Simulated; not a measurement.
# Ga6: results and run times by method

Ga6 has 6 atoms, and is taken here as neutral and with spin multiplicity 3, which need not be its ground state. A run at the PBE0-D4/def2-SVP level (192 basis functions) needed 22 s, on 4 threads of an Arm Neoverse V2. Every run below took under a minute.

Neighbour distances: Ga–Ga 2.51 to 2.58 Å. Single points, run with an electronic-structure code. Settings: def2-SVP (192 functions); unrestricted; no search from other starts. Each run used 4 threads of an Arm Neoverse V2.

| Method | Energy (hartree) | Wall time | Notes |
| --- | --- | --- | --- |
| PBE-D4 | −11546.01596 | 8.0 s | started from an earlier run |
| r²SCAN-D4 | −11547.68175 | 21 s | started from an earlier run |
| PBE0-D4 | −11546.21455 | 22 s |  |

No ratio to PBE-D4 is drawn for r²SCAN-D4 or PBE0-D4, because of different settings or a start from an earlier run.

The PBE0-D4 run was launched with `dft run in.yaml --threads 4 --pin off --events-out ev --progress --plain --max-ram 4787MiB`.

Each time is the wall time of a single run on a shared host, where other jobs can slow it. The times of the program are those of a development build of December 2026. Results belong to these settings; their convergence is not shown here.
